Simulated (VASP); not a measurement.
# The cost of calculations on Ac

The system is a crystal of composition Ac. A run at the r²SCAN level (1 atom, 14×14×14 k mesh) took 5.2 min in VASP, with 1 MPI rank on an Intel Xeon. Every run below took under ten minutes.

Cell: 1 atom, space group Im-3m, edges of 3.934 Å, angles of 109.5°, 46.86 Å³ per atom. Single points, computed with VASP 6.6.1. Settings: no spin polarisation. Hardware for each run: 1 MPI rank on an Intel Xeon.
- PBE (plane waves to 500 eV with PAW (Ac); 6×6×6 mesh): 8.5 s; no gap, pressure −0.1 GPa
- r²SCAN (plane waves to 800 eV with PAW (Ac); 14×14×14 mesh): 5.2 min; no gap, pressure 0.0 GPa

No cost ratio is given, since the runs differ in settings. The time of r²SCAN includes a first step with PBE, which took 68 s.

Each step of the r²SCAN run was launched with `mpirun -np 1 vasp_std > vasp.out`.

Times are wall-clock times, each measured once on a shared host, where other jobs can slow it. Results belong to these settings; their convergence is not shown here.
